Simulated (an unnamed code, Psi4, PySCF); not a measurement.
# LiCl: results and run times by method

LiCl (SMILES [Li][Cl]) has 2 atoms, and is taken here as neutral and with spin multiplicity 1. A run at the CCSDT(Q)/6-31G* level (34 basis functions) took 1.9 s in the unnamed code, on 1 thread of an Arm Neoverse V1.

Neighbour distances: Li–Cl 2.01 Å. Single points, run with the unnamed code. Each run used 1 thread of an Arm Neoverse V1.

| Method | Basis | Energy (hartree) | Correlation energy (hartree) | HOMO–LUMO gap (eV) | Wall time | Notes |
| --- | --- | --- | --- | --- | --- | --- |
| PBE | cc-pVTZ (64 functions) | −467.60128 | – | 4.03 | 2.0 s |  |
| revPBE | cc-pVTZ (64 functions) | −467.72833 | – | 3.85 | 2.0 s |  |
| r²SCAN | cc-pVTZ (64 functions) | −467.78065 | – | 5.11 | 4.5 s |  |
| HF | cc-pVTZ (64 functions) | −467.05107 | – | 10.05 | 0.59 s |  |
| B3LYP | cc-pVTZ (64 functions) | −467.84085 | – | 5.28 | 2.3 s |  |
| HSE06 | cc-pVTZ (64 functions) | −467.63623 | – | 5.15 | 2.4 s |  |
| ωB97M-V | cc-pVTZ (64 functions) | −467.78735 | – | 8.56 | 20 s |  |
| B2PLYP | cc-pVTZ (64 functions) | −467.67802 | – | – | 3.3 s | 5 frozen orbitals |
| MP2 | cc-pVTZ (64 functions) | −467.26485 | −0.21378 | – | 0.62 s | 5 frozen orbitals |
| RPA@PBE | cc-pVTZ (64 functions) | −467.39843 | −0.35648 | – | 3.3 s | 5 frozen orbitals |
| CCSD(T) | cc-pVTZ (64 functions) | −467.29133 | −0.24026 | – | 1.5 s | 5 frozen orbitals |
| CCSDT | 6-31G* (34 functions) | −467.16200 | −0.15338 | – | 1.1 s | 5 frozen orbitals |
| CCSDT(Q) | 6-31G* (34 functions) | −467.16217 | −0.15356 | – | 1.9 s | 5 frozen orbitals |
| CCSDTQ | STO-3G (14 functions) | −462.01008 | −0.01921 | – | 2.3 s | 5 frozen orbitals |
| full CI | STO-3G (14 functions) | −462.01003 | – | – | 0.52 s | 5 frozen orbitals |

With matching settings and hardware, ωB97M-V/cc-pVTZ took about 10 times as long as PBE/cc-pVTZ, B2PLYP/cc-pVTZ about 1.6 times and RPA@PBE/cc-pVTZ about 1.6 times. No ratio to PBE/cc-pVTZ is drawn for some of the others, since the runs differ in settings. MP2/cc-pVTZ gives 89 % of the correlation energy of CCSD(T)/cc-pVTZ.

Neighbour distances at the start: Li–Cl 2.02 Å. Geometry optimisations, computed with the unnamed code.

| Method | Basis | Energy (hartree) | Correlation energy (hartree) | Dipole (D) | Wall time | Hardware | Notes |
| --- | --- | --- | --- | --- | --- | --- | --- |
| PBE-D4 | def2-TZVPP (61 functions) | −467.59471 | – | 6.77 | 2.3 s | 1 thread, Intel Xeon 6975P-C (Granite Rapids) |  |
| r²SCAN-D4 | def2-TZVPP (61 functions) | −467.77297 | – | 7.06 | 4.4 s | 1 thread, Intel Xeon 6975P-C (Granite Rapids) |  |
| B3LYP-D4 | def2-TZVPP (61 functions) | −467.83381 | – | 6.88 | 2.6 s | 1 thread, Intel Xeon 6975P-C (Granite Rapids) |  |
| B2PLYP | def2-TZVPP (61 functions) | −467.67431 | – | – | 4.9 s | 1 thread, Intel Xeon 6975P-C (Granite Rapids) | 5 frozen orbitals |
| MP2 | def2-TZVPP (61 functions) | −467.27351 | −0.23214 | – | 2.2 s | 1 thread, Intel Xeon 6975P-C (Granite Rapids) | 5 frozen orbitals |
| CCSD(T) | cc-pV(T+d)Z | −467.29320 | −0.24191 | – | 6.6 s | 2 threads, Arm Neoverse V1 | 5 frozen orbitals |

No ratio to PBE-D4/def2-TZVPP is drawn for the higher levels, because of different hardware or settings or possibly different numbers of steps.

Neighbour distances: Li–Cl 2.01 Å. Single points, computed with Psi4 1.11. Settings: cc-pVTZ (64 functions). Each one ran with 1 thread of an Intel Xeon at 2.5 GHz (Skylake/Cascade Lake).

| Method | Energy (hartree) | Correlation energy (hartree) | HOMO–LUMO gap (eV) | Dipole (D) | Notes |
| --- | --- | --- | --- | --- | --- |
| PBE | −467.60128 | – | 4.03 | 6.67 | also forces |
| r²SCAN | −467.78057 | – | 5.11 | 6.90 | also forces |
| HF | −467.05107 | – | 10.05 | 7.16 | also forces |
| ωB97M-V | −467.78736 | – | 8.56 | 6.84 |  |
| B2PLYP | −467.67802 | – | – | – | 5 frozen orbitals; density fitting for correlation |
| MP2 | −467.26485 | −0.21378 | – | – | 5 frozen orbitals |
| MP3 | −467.28413 | −0.23306 | – | – | 5 frozen orbitals |
| CCSD(T) | −467.29133 | −0.24026 | – | – | 5 frozen orbitals |

MP2 gives 89 % of the correlation energy of CCSD(T).

The geometry is the same as just above. Single points, computed with PySCF 2.14.0.

| Method | Basis | Energy (hartree) | Correlation energy (hartree) | HOMO–LUMO gap (eV) | Dipole (D) | Hardware | Notes |
| --- | --- | --- | --- | --- | --- | --- | --- |
| PBE | cc-pVTZ (64 functions) | −467.60138 | – | 4.01 | 6.67 | 1 thread, Arm Neoverse V2 |  |
| r²SCAN | cc-pVTZ (64 functions) | −467.78075 | – | 5.09 | 6.91 | 1 thread, Arm Neoverse V2 |  |
| B3LYP | cc-pVTZ (64 functions) | −467.84095 | – | 5.28 | 6.79 | 1 thread, Arm Neoverse V2 |  |
| B2PLYP | cc-pVTZ (64 functions) | −467.67817 | – | – | – | 1 thread, Arm Neoverse V2 | 5 frozen orbitals |
| MP2 | STO-6G (14 functions) | −465.50031 | −0.01450 | – | – | 1 thread, Arm Neoverse V1 | 5 frozen orbitals |
| CISD | STO-6G (14 functions) | −465.50322 | −0.01740 | – | – | 1 thread, Arm Neoverse V1 | 5 frozen orbitals |
| CCSD(T) | cc-pVTZ (64 functions) | −467.29167 | −0.24052 | – | – | 1 thread, Arm Neoverse V2 | 5 frozen orbitals |
| CCSDT | cc-pVTZ (64 functions) | −467.29211 | −0.24095 | – | – | 1 thread, Arm Neoverse V2 | 5 frozen orbitals |

CCSDT/cc-pVTZ lies 0.44 millihartree below CCSD(T)/cc-pVTZ.

The CCSDT(Q)/6-31G* run was launched with `dft run job.yaml --threads 1 --pin off --max-ram 3480MiB --events-out events.jsonl --progress --plain --runs-dir runs`.

Each time is the wall time of a single run on a host shared with other jobs, which makes it rough. The unnamed code was a development build of December 2026, and later builds may differ in speed. Unless noted, its times include a search for a lower state from other starts. The results hold for the settings shown, and need not be converged.
